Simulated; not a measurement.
ZrN2H4Cl2: results and run times by method

ZrN2H4Cl2 has 9 atoms, and is taken here with a charge of −1 and with spin multiplicity 2. A run at the PBE0-D4/def2-TZVPD level (242 basis functions) took 15 s, on 4 threads of an Intel Xeon 6975P-C (Granite Rapids), building on an earlier run.

Neighbour distances: Zr–Cl 2.38 Å, Zr–N 2.01 to 2.02 Å, N–H 1.02 Å. Single points, run with an electronic-structure code. Settings: def2-TZVPD (242 functions); unrestricted; no search from other starts; core potential; started from an earlier run. Each run used 4 threads of an Intel Xeon 6975P-C (Granite Rapids).

Method     Energy (hartree)  Wall time
PBE-D4     −1079.20643       8.5 s
r²SCAN-D4  −1079.59548       16 s
PBE0-D4    −1079.25475       15 s

No ratio to PBE-D4 is drawn for r²SCAN-D4 or PBE0-D4, because of a start from an earlier run. The highest filled level lies above zero in at least one run, where the extra charge is then held only by the finite basis.

The PBE0-D4 run was launched with:
    dft run in.yaml --threads 4 --pin off --events-out ev --progress --plain --max-ram 3916MiB

Times are wall-clock times, each measured once on a host shared with other jobs, which makes it rough. The program was a development build of December 2026, and later builds may differ in speed. Results belong to these settings; their convergence is not shown here.
